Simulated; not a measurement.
# How long does CCSD(T) take for CH4BClSi?

CH4BClSi has 8 atoms, and is taken here as neutral and with spin multiplicity 1. A run at the CCSD(T)/def2-TZVPP level (202 basis functions) finished in 66 s, on 2 threads of an Arm Neoverse V2. Every run below took under five minutes.

Neighbour distances include: C–Cl 1.72 Å, Si–C 1.71 Å, B–Si 1.91 Å, C–H 1.08 Å. Single points, computed with an electronic-structure code. Settings: def2-TZVPP (202 functions). Each run used 2 threads of an Arm Neoverse V2.

| Method | Energy (hartree) | Correlation energy (hartree) | HOMO–LUMO gap (eV) | Wall time | Notes |
| --- | --- | --- | --- | --- | --- |
| PBE-D4 | −814.56862 | – | – | 2.7 s |  |
| r²SCAN-D4 | −814.89293 | – | – | 6.0 s |  |
| B3LYP-D4 | −815.04450 | – | – | 3.5 s |  |
| PBE0-D4 | −814.63625 | – | 3.92 | 3.8 s |  |
| ωB97M-V | −814.90690 | – | – | 11 s |  |
| CCSD(T) | −813.89210 | −0.66836 | – | 66 s | 12 frozen orbitals |

With matching settings and hardware, r²SCAN-D4 took about 2.3 times as long as PBE-D4, ωB97M-V about 4.1 times and CCSD(T) about 25 times.

The CCSD(T) run was launched with `dft run in.yaml --threads 2 --pin off --events-out ev --progress --plain --max-ram 4352MiB`.

Each time is the wall time of a single run on a shared host, where other jobs can slow it. The program was a development build of December 2026, and later builds may differ in speed. Unless noted, its times include a search for a lower state from other starts. The results hold for the settings shown, and need not be converged.
